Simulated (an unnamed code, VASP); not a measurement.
The cost of calculations on Mg3Zn5S8

The system is a periodic cell of composition Mg3Zn5S8. A run at the r²SCAN level (64 atoms, 1×1×1 shifted k mesh) finished in 6.2 s in the unnamed code, on one NVIDIA GB300 GPU and 8 threads of an Arm Neoverse V2.

Cell: 64 atoms, space group P1, edges of 10.934 Å, angles of 90°, 20.43 Å³ per atom. Single point with forces, populations and analysis of states, run with the unnamed code. Settings: plane waves to 500 eV with PAW; a 1×1×1 shifted k mesh; no spin polarisation; symmetry off. r²SCAN took 6.2 s on one NVIDIA GB300 GPU and 8 threads of an Arm Neoverse V2. Result: gap 3.89 eV, largest force 0.129 eV/Å.

The cell is the same as above. Single point with forces, stress and fields on a grid, computed with VASP 6.6.1. Settings: plane waves to 500 eV with PAW (Mg, S, Zn); a 1×1×1 shifted k mesh; no spin polarisation; symmetry off; PBEsol. Result: gap 3.23 eV, pressure 0.0 GPa, largest force 0.032 eV/Å.

The r²SCAN run was launched with:
    dft run in.yaml --threads 8 --pin off --max-ram 118750MiB --runs-dir r --events-out ev --progress --plain --backend cuda --devices 0,

Times are wall-clock times, each measured once on a shared host, where other jobs can slow it. Other jobs may have used the GPU too. The times of the unnamed code are those of a development build of December 2026. Gaps are read on the k mesh, which can miss the band edges. Results belong to these settings; their convergence is not shown here.
